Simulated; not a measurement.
# Timings for C2H9BSSi: PBE, CCSD(T) and more

C2H9BSSi (SMILES BCSC[SiH3]) has 14 atoms, and is taken here as neutral and with spin multiplicity 1. A run at the CCSD(T)/def2-TZVPP level (303 basis functions) took 11 min, on 4 threads of an AMD EPYC 7R43 (Zen 3).

Neighbour distances include: C–S 1.79 to 1.81 Å, Si–C 1.88 Å, B–C 1.55 Å, Si–H 1.48 to 1.49 Å. Single points, run with an electronic-structure code. Each one ran with 4 threads of an AMD EPYC 7R43 (Zen 3).

| Method | Basis | Energy (hartree) | Correlation energy (hartree) | HOMO–LUMO gap (eV) | Dipole (D) | Wall time | Notes |
| --- | --- | --- | --- | --- | --- | --- | --- |
| PBE-D4 | def2-TZVPP (303 functions) | −793.70669 | – | 2.53 | 1.53 | 3.3 s | also forces |
| r²SCAN-D4 | def2-TZVPP (303 functions) | −794.06324 | – | 3.16 | 1.60 | 5.5 s | also forces |
| B3LYP-D4 | def2-TZVPP (303 functions) | −794.25911 | – | 4.29 | 1.53 | 6.5 s | also forces |
| PBE0-D4 | def2-TZVPP (303 functions) | −793.79491 | – | 4.74 | – | 4.0 s |  |
| ωB97X-V | def2-TZVPP (303 functions) | −794.05683 | – | 9.30 | – | 9.0 s |  |
| B2PLYP | def2-TZVPP (303 functions) | −793.82914 | – | – | – | 7.5 s | 13 frozen orbitals |
| MP2 | def2-QZVPP (581 functions) | −792.99083 | −0.80918 | – | – | 32 s | 13 frozen orbitals |
| CCSD(T) | def2-TZVPP (303 functions) | −793.01651 | −0.86039 | – | – | 11 min | 13 frozen orbitals |

At the same numerical settings on the same kind of machine, r²SCAN-D4/def2-TZVPP took about 1.7 times as long as PBE-D4/def2-TZVPP, and B3LYP-D4/def2-TZVPP about 2.0 times. No ratio to PBE-D4/def2-TZVPP is drawn for the other higher levels, since the runs differ in settings.

The CCSD(T)/def2-TZVPP run was launched with `dft run in.yaml --threads 4 --pin off --events-out ev --progress --plain --max-ram 10444MiB`.

Each time is the wall time of a single run on a shared host, where other jobs can slow it. The times of the program are those of a development build of December 2026. Unless noted, its times include a search for a lower state from other starts. Results belong to these settings; their convergence is not shown here.
